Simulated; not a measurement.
# AlSiH7 at 12 levels of theory: results, times and hardware

AlSiH7 has 9 atoms, and is taken here as neutral and with spin multiplicity 1. A run at the CCSD(T)/def2-TZVPP level (182 basis functions) needed 8.0 s, on 2 threads of an Intel Xeon 6975P-C (Granite Rapids). Every run below took under ten seconds.

Neighbour distances: Al–Si 2.46 Å, Si–H 1.49 Å, Al–H 1.59 Å, H–H 0.76 Å. No bond of normal length joins AlSiH5 and H2, which come within 2.14 Å. Single points, run with an electronic-structure code. Each one ran with 2 threads of an Intel Xeon 6975P-C (Granite Rapids).

| Method | Basis | Energy (hartree) | Correlation energy (hartree) | HOMO–LUMO gap (eV) | Wall time | Notes |
| --- | --- | --- | --- | --- | --- | --- |
| BLYP-D4 | def2-TZVPP (182 functions) | −536.07989 | – | – | 0.95 s |  |
| PBE-D4 | def2-TZVPP (182 functions) | −535.78311 | – | – | 0.95 s |  |
| B97M-V | def2-TZVPP (182 functions) | −535.95868 | – | – | 3.7 s |  |
| r²SCAN-D4 | def2-TZVPP (182 functions) | −536.02616 | – | – | 1.6 s |  |
| HF | STO-3G (25 functions) | −528.60317 | – | – | 0.10 s |  |
| B3LYP-D4 | def2-TZVPP (182 functions) | −536.15260 | – | – | 1.3 s |  |
| PBE0-D4 | def2-TZVPP (182 functions) | −535.84304 | – | 6.47 | 1.3 s |  |
| ωB97M-V | def2-TZVPP (182 functions) | −536.01433 | – | – | 3.4 s |  |
| B2PLYP | def2-TZVPP (182 functions) | −535.83497 | – | – | 2.4 s | 10 frozen orbitals |
| MP2 | def2-QZVPP (350 functions) | −535.16824 | −0.26902 | – | 7.0 s | 10 frozen orbitals |
| RPA@PBE | def2-TZVPP (182 functions) | −535.39624 | −0.54905 | – | 1.8 s | 10 frozen orbitals |
| CCSD(T) | def2-TZVPP (182 functions) | −535.19417 | −0.31182 | – | 8.0 s | 10 frozen orbitals |

At the same numerical settings on the same kind of machine, B2PLYP/def2-TZVPP took about 0.65 times as long as B97M-V/def2-TZVPP, RPA@PBE/def2-TZVPP about 0.47 times and CCSD(T)/def2-TZVPP about 2.2 times. A ratio under one can come from fewer iterations or a quieter host. No ratio to B97M-V/def2-TZVPP is drawn for MP2/def2-QZVPP, since the runs differ in settings.

The CCSD(T)/def2-TZVPP run was launched with `dft run in.yaml --threads 2 --pin off --events-out ev --progress --plain --max-ram 4352MiB`.

Times are wall-clock times, each measured once on a shared host, where other jobs can slow it. The program was a development build of December 2026, and later builds may differ in speed. Unless noted, its times include a search for a lower state from other starts. The results hold for the settings shown, and need not be converged.
